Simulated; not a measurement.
Timings for HfBr3F: MP2 and CCSD(T)

HfBr3F has 5 atoms, and is taken here as neutral and with spin multiplicity 3, which need not be its ground state. A run at the CCSD(T)/def2-SVP level (142 basis functions) needed 9.4 min, on 2 threads of an Arm Neoverse V1. Every run below took under ten minutes.

Neighbour distances: Hf–Br 2.49 to 2.69 Å, Hf–F 1.89 Å, Br–Br 2.84 Å. Single points, run with an electronic-structure code. Settings: unrestricted; core potential. Each run used 2 threads of an Arm Neoverse V1.

Method   Basis                       Energy (hartree)  Correlation energy (hartree)  Wall time  Notes
MP2      def2-TZVPP (231 functions)  −7865.79655       −1.36179                      88 s       28 frozen orbitals
CCSD(T)  def2-SVP (142 functions)    −7864.44421       −1.09892                      9.4 min    28 frozen orbitals

No ratio is drawn from the two times, since the runs differ in settings.

The CCSD(T)/def2-SVP run was launched with:
    dft run input.yaml --threads 2 --pin off --max-ram 6090MiB --events-out events.jsonl --progress --plain --runs-dir runs

Times are wall-clock times, each measured once on a host shared with other jobs, which makes it rough. The program was a development build of December 2026, and later builds may differ in speed. Unless noted, its times include a search for a lower state from other starts. Results belong to these settings; their convergence is not shown here.
